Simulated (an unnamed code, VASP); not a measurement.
# How long does HSE06 take for Si16SO31?

The system is a supercell of composition Si16SO31. A run at the HSE06 level (48 atoms, 1×1×1 k mesh) needed 2.1 min in VASP, on one NVIDIA H100 GPU and 1 MPI rank on an AMD EPYC 7R13 (Zen 3).

Cell: 48 atoms, edges of 10.098 Å, angles of 119.6°, 119.6° and 90.7°, 15.27 Å³ per atom. Single points with forces and stress, run with VASP 6.6.1. Settings: a 1×1×1 k mesh; no spin polarisation.
- PBE (plane waves to 520 eV with PAW (O, S, Si); also fields on a grid): 4.1 min with 1 MPI rank on an Intel Xeon; gap 4.71 eV, pressure 0.2 GPa, largest force 0.086 eV/Å
- r²SCAN (plane waves to 580 eV with PAW (O, S, Si)): 14 min with 1 MPI rank on an Intel Xeon; gap 5.27 eV, pressure −4.2 GPa, largest force 0.344 eV/Å
- HSE06 (plane waves to 520 eV with PAW (O, S, Si); PRECFOCK = Fast): 2.1 min on one NVIDIA H100 GPU and 1 MPI rank on an AMD EPYC 7R13 (Zen 3); gap 6.13 eV, pressure −4.5 GPa, largest force 0.439 eV/Å

No ratio to PBE is drawn for r²SCAN or HSE06, since the runs differ in hardware or settings. From PBE to HSE06 the gap goes from 4.71 to 6.13 eV. The times of r²SCAN and HSE06 include a first step with PBE, which took 4.1 min and 30 s.

The cell is the same as above. Single points with forces, run with the unnamed code. Settings: no spin polarisation. Each one ran with 8 threads of an AMD EPYC 9R45 (Zen 5).
- PBE (plane waves to 420 eV with PAW (an earlier set); 2×2×2 shifted mesh; started from an earlier run; also populations and analysis of states): gap 5.05 eV, largest force 0.041 eV/Å
- r²SCAN (plane waves to 500 eV with PAW (an earlier set); 1×1×1 mesh): gap 5.25 eV, largest force 0.346 eV/Å
- HSE06 (plane waves to 420 eV with PAW (an earlier set); 1×1×1 mesh; started from an earlier run; also populations and analysis of states): gap 6.10 eV, largest force 0.423 eV/Å

No ratio to PBE is drawn for r²SCAN or HSE06, since the runs differ in settings.

Each step of the HSE06 (VASP) run was launched with `mpirun -np 1 vasp_gam > vasp.out`.

Each time is the wall time of a single run on a shared host, where other jobs can slow it. Other jobs may have used the GPU too. The unnamed code was a development build of December 2026. Gaps lie between the cell's highest filled and lowest empty level on the k mesh. The 1×1×1 mesh is coarse, and a denser one would cost more. Results belong to these settings; their convergence is not shown here.
